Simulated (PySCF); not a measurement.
# What WP04 and PBE0 cost for C6H16BNO

C6H16BNO (SMILES COC1CC[BH2-][N+]1(C)C) has 25 atoms, and is taken here as neutral and with spin multiplicity 1. An NMR calculation at the PBE0/pcSseg-1 level (233 basis functions) finished in 60 s in PySCF, on 1 thread of an Arm Neoverse V2. Every run below took under five minutes.

Neighbour distances include: C–O 1.39 to 1.40 Å, C–N 1.47 to 1.48 Å, C–C 1.52 to 1.54 Å, B–N 1.65 Å. NMR calculations, computed with PySCF 2.14.0 (with in-house routines). Settings: pcSseg-1 (233 functions); density fitting. Hardware for each run: 1 thread of an Arm Neoverse V2.
- PBE0 (also field gradients and fields on a grid): 60 s; mean C shielding 138.1 ppm, mean H shielding 28.97 ppm, HOMO–LUMO gap 8.32 eV
- WP04: 49 s; mean C shielding 124.0 ppm, mean H shielding 29.38 ppm, HOMO–LUMO gap 7.98 eV

No cost ratio is given, since the runs differ in settings.

Each time is the wall time of a single run on a shared host, where other jobs can slow it. Results belong to these settings; their convergence is not shown here.
